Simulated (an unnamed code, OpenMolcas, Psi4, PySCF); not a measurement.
Timings for C2H5N: PBE, CCSD(T) and more

C2H5N has 8 atoms, and is taken here with a charge of −1 and with spin multiplicity 2. A run at the CCSD(T)/aug-cc-pVDZ level (114 basis functions) took 2.4 min in the unnamed code, on 1 thread of an Arm Neoverse V2. Every run below took under ten minutes.

Neighbour distances: C–N 1.26 to 1.44 Å, C–H 1.09 to 1.10 Å. Single points, run with the unnamed code. Settings: aug-cc-pVDZ (114 functions); unrestricted. Each one ran with 1 thread of an Arm Neoverse V2.

Method   Energy (hartree)  Correlation energy (hartree)  Wall time  Notes
PBE      −133.75796        –                             29 s
SVWN5    −132.72901        –                             17 s
r²SCAN   −133.84570        –                             61 s
HF       −133.04502        –                             17 s
HSE06    −133.76218        –                             61 s
PBE0     −133.76907        –                             45 s
ωB97M-V  −133.85137        –                             2.8 min
B2PLYP   −133.78379        –                             44 s       3 frozen orbitals
MP2      −133.51189        −0.46686                      18 s       3 frozen orbitals
RPA@PBE  −133.79563        −0.77949                      42 s       3 frozen orbitals
CCSD(T)  −133.56613        −0.52111                      2.4 min    3 frozen orbitals

No ratio to PBE is drawn for the higher levels, because of different settings or searches for a lower state. The highest filled level lies above zero in at least one run, where the extra charge is then held only by the finite basis. MP2 gives 90 % of the correlation energy of CCSD(T).

The geometry is the same as above. Single points, run with Psi4 1.11. Settings: aug-cc-pVDZ (114 functions); unrestricted.

Method   Energy (hartree)  Correlation energy (hartree)  Hardware                                             Notes
PBE      −133.75796        –                             1 thread, AMD EPYC 7B13 (Zen 3)                      also forces
r²SCAN   −133.84570        –                             1 thread, Intel Xeon Platinum 8259CL (Cascade Lake)  also forces
HF       −133.04502        –                             1 thread, Intel Xeon 6975P-C (Granite Rapids)        also forces
ωB97M-V  −133.83512        –                             1 thread, Intel Xeon 6975P-C (Granite Rapids)
B2PLYP   −133.76810        –                             1 thread, Intel Xeon 6975P-C (Granite Rapids)        3 frozen orbitals; density fitting for correlation
MP2      −133.51189        −0.46686                      1 thread, Intel Xeon 6975P-C (Granite Rapids)        3 frozen orbitals
MP3      −133.54003        −0.49501                      1 thread, Intel Xeon 6975P-C (Granite Rapids)        3 frozen orbitals

The highest filled level lies above zero in at least one run, where the extra charge is then held only by the finite basis.

The geometry is the same as above. Single points, run with PySCF 2.14.0. Settings: aug-cc-pVDZ (114 functions); unrestricted.

Method  Energy (hartree)  Hardware                   Notes
PBE     −133.75796        1 thread, Arm Neoverse V2
r²SCAN  −133.84569        1 thread, Arm Neoverse V2
PBE0    −133.76908        1 thread, Arm Neoverse V1
B2PLYP  −133.78379        1 thread, Arm Neoverse V1  3 frozen orbitals

The highest filled level lies above zero in at least one run, where the extra charge is then held only by the finite basis.

The geometry is the same as above. Single points, run with OpenMolcas 26.06. Settings: aug-cc-pVDZ (114 functions); unrestricted. Each one ran with 1 thread of an Arm Neoverse V1.

Method  Energy (hartree)
PBE     −133.75796
r²SCAN  −133.84569
HF      −133.04502
B3LYP   −133.93700

The highest filled level lies above zero in at least one run, where the extra charge is then held only by the finite basis.

The CCSD(T) run was launched with:
    dft run run.yaml --threads 1 --pin off --max-ram 3480MiB --events-out events.jsonl --progress --plain --runs-dir runs

Times are wall-clock times, each measured once on a host shared with other jobs, which makes it rough. The unnamed code was a development build of December 2026, and later builds may differ in speed. Unless noted, its times include a search for a lower state from other starts. Results belong to these settings; their convergence is not shown here.
